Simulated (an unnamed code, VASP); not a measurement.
# BBiSb2 at 2 levels of theory: results, times and hardware

The system is a crystal of composition BBiSb2. A relaxation of cell and atoms at the r²SCAN+rVV10 level (8 atoms, 6×6×6 k mesh) took 2.6 h in VASP, with 1 MPI rank on an Intel Xeon.

Starting cell: 8 atoms, space group I-42d, edges of 6.451 Å, angles of 116.4°, 116.4° and 96.3°, 24.85 Å³ per atom. Relaxation of cell and atoms, run with VASP 6.6.1. Settings: plane waves to 550 eV with PAW (B, Bi_d, Sb); a 6×6×6 k mesh; no spin polarisation. r²SCAN+rVV10 took 2.6 h with 1 MPI rank on an Intel Xeon. Result: relaxed volume 25.76 Å³/atom, no gap.

The time of r²SCAN+rVV10 includes a first relaxation with PBE, which took 35 min.

Starting cell: 8 atoms, space group P1, edges of 6.397, 6.472 and 6.344 Å, angles of 116.5°, 115° and 96.7°, 24.67 Å³ per atom. Relaxation of cell and atoms, computed with the unnamed code. Further output: fields on a grid. Settings: plane waves to 420 eV with PAW; a 4×4×4 k mesh; no spin polarisation; PBEsol. Result: relaxed volume 25.37 Å³/atom, no gap.

Each step of the r²SCAN+rVV10 run was launched with `mpirun -np 1 vasp_std > vasp.out`.

Each time is the wall time of a single run on a host shared with other jobs, which makes it rough. Results belong to these settings; their convergence is not shown here.
